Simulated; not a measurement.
# How long does B3LYP take for BN2H7?

BN2H7 has 10 atoms, and is taken here as neutral and with spin multiplicity 1. A geometry optimisation at the B3LYP/def2-SVP level (77 basis functions) needed 14 s, on 1 thread of an Arm Neoverse V2. Every run below took under a minute.

Neighbour distances at the start: B–N 1.39 Å, N–H 1.01 to 1.04 Å, B–H 1.20 to 1.21 Å. No bond of normal length joins BNH4 and NH3, which come within 1.87 Å. Geometry optimisation, computed with an electronic-structure code. Settings: def2-SVP (77 functions). B3LYP took 14 s on 1 thread of an Arm Neoverse V2. Result: energy −138.49793 hartree, dipole 2.67 D.

Neighbour distances at the start: B–N 1.40 Å, N–H 1.02 to 1.04 Å, B–H 1.20 to 1.22 Å. No bond of normal length joins BNH4 and NH3, which come within 1.87 Å. Geometry optimisation, run with an electronic-structure code. Settings: def2-SVP (77 functions). PBE-D4 took 42 s on 1 thread of an Arm Neoverse V1. Result: energy −138.30651 hartree, dipole 3.86 D.

The B3LYP run was launched with `dft run input.yaml --threads 1 --pin off --max-ram 2048MiB --backend cpu --events-out ev --progress --plain --runs-dir out`.

Times are wall-clock times, each measured once on a shared host, where other jobs can slow it. The times of the program are those of a development build of December 2026. Unless noted, its times include a search for a lower state from other starts. Results belong to these settings; their convergence is not shown here.
